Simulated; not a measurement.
The cost of calculations on C2H3BO

C2H3BO has 7 atoms, and is taken here as neutral and with spin multiplicity 1. A run at the CCSD(T)/def2-TZVPP level (166 basis functions) finished in 24 s, on 2 threads of an Arm Neoverse V2. Every run below took under a minute.

Neighbour distances include: C–O 1.21 Å, C–C 1.46 Å, B–C 1.39 Å, C–H 1.09 to 1.11 Å. Single points, computed with an electronic-structure code. Each one ran with 2 threads of an Arm Neoverse V2.

Method      Basis                       Energy (hartree)  Correlation energy (hartree)  HOMO–LUMO gap (eV)  Dipole (D)  Wall time  Notes
LDA         def2-TZVPP (166 functions)  −176.53006        –                             2.30                –           0.75 s
revPBE-D4   def2-TZVPP (166 functions)  −178.04542        –                             2.53                –           1.2 s
B97M-V      def2-TZVPP (166 functions)  −178.07180        –                             3.29                –           6.0 s
r²SCAN-D4   def2-TZVPP (166 functions)  −177.97718        –                             3.15                3.38        3.0 s      also forces
HSE06-D4    def2-TZVPP (166 functions)  −177.85719        –                             4.31                –           1.7 s
PBE0-D4     def2-TZVPP (166 functions)  −177.86696        –                             5.10                –           1.6 s
r²SCANh-D4  def2-TZVPP (166 functions)  −177.96654        –                             4.11                –           2.9 s
PBE-QIDH    def2-TZVPP (166 functions)  −177.83036        –                             –                   –           2.9 s      4 frozen orbitals
MP2         def2-QZVPP (318 functions)  −177.70582        −0.67294                      –                   –           9.5 s      4 frozen orbitals
RPA@PBE     def2-TZVPP (166 functions)  −178.00218        −1.02124                      –                   –           3.6 s      4 frozen orbitals
CCSD(T)     def2-TZVPP (166 functions)  −177.70511        −0.68018                      –                   –           24 s       4 frozen orbitals

With matching settings and hardware, PBE-QIDH/def2-TZVPP took about 2.4 times as long as revPBE-D4/def2-TZVPP, RPA@PBE/def2-TZVPP about 3.0 times and CCSD(T)/def2-TZVPP about 20 times. No ratio to revPBE-D4/def2-TZVPP is drawn for r²SCAN-D4/def2-TZVPP or MP2/def2-QZVPP, since the runs differ in settings.

The CCSD(T)/def2-TZVPP run was launched with:
    dft run in.yaml --threads 2 --pin off --events-out ev --progress --plain --max-ram 4352MiB

Each time is the wall time of a single run on a shared host, where other jobs can slow it. The times of the program are those of a development build of December 2026. Unless noted, its times include a search for a lower state from other starts. The results hold for the settings shown, and need not be converged.
